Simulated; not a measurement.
# Timings for GaSiPNH7: PBE and B3LYP

GaSiPNH7 has 11 atoms, and is taken here with a charge of −1 and with spin multiplicity 2. A run at the B3LYP/aug-pcseg-2 level (366 basis functions) took 3.7 min, on 4 threads of an Arm Neoverse V1. Every run below took under five minutes.

Neighbour distances include: Ga–N 1.84 Å, Si–P 2.26 Å, P–N 1.72 Å, Ga–H 1.56 Å. Single points with forces, run with an electronic-structure code. Settings: unrestricted. Each run used 4 threads of an Arm Neoverse V1.
- PBE (ANO-RCC-VTZP, 239 functions): 27 s; energy −2634.55807 hartree
- B3LYP (aug-pcseg-2, 366 functions): 3.7 min; energy −2614.86993 hartree

No ratio is drawn from the two times, since the runs differ in settings.

The B3LYP/aug-pcseg-2 run was launched with `dft run in.yaml --threads 4 --pin off --events-out ev --progress --plain --max-ram 10444MiB`.

Each time is the wall time of a single run on a shared host, where other jobs can slow it. The times of the program are those of a development build of December 2026. Unless noted, its times include a search for a lower state from other starts. Results belong to these settings; their convergence is not shown here.
